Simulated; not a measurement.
# Timings for Si25O47: PBEsol and HSE06

The system is a supercell of composition Si25O47 with a charge of −1 per cell. A run at the HSE06 level (72 atoms, 1×1×1 shifted k mesh) took 35 s, on one NVIDIA GB300 GPU and 8 threads of an Arm Neoverse V2.

Cell: 72 atoms, edges of 9.902, 9.902 and 10.886 Å, angles of 90°, 90° and 120°, 12.84 Å³ per atom. Single point with forces, populations and analysis of states, run with an electronic-structure code. Settings: plane waves to 420 eV with PAW; a 1×1×1 shifted k mesh; spin-polarised; symmetry off. HSE06 took 35 s on one NVIDIA GB300 GPU and 8 threads of an Arm Neoverse V2. Result: gap 2.24 eV, largest force 0.402 eV/Å, net moment 1.00 μB.

Starting cell: 72 atoms, edges of 9.902, 9.902 and 10.886 Å, angles of 90°, 90° and 120°, 12.84 Å³ per atom. Its atoms' positions may differ from those above. Relaxation of the atoms, run with an electronic-structure code. Further output: populations. Settings: plane waves to 420 eV with PAW; a 1×1×1 shifted k mesh; spin-polarised; symmetry off. PBEsol took 18 s on one NVIDIA GB300 GPU and 8 threads of an Arm Neoverse V2. Result: gap 1.04 eV, net moment 1.00 μB.

The HSE06 run was launched with `dft run in.yaml --threads 8 --pin off --max-ram 118750MiB --runs-dir r --events-out ev --progress --plain --backend cuda --devices 0,`.

Times are wall-clock times, each measured once on a host shared with other jobs, which makes it rough. Other jobs may have used the GPU too. The times of the program are those of a development build of December 2026. With spin, its times can include a search for a lower state. Gaps lie between the cell's highest filled and lowest empty level on the k mesh. The 1×1×1 mesh is coarse, and a denser one would cost more. The results hold for the settings shown, and need not be converged.
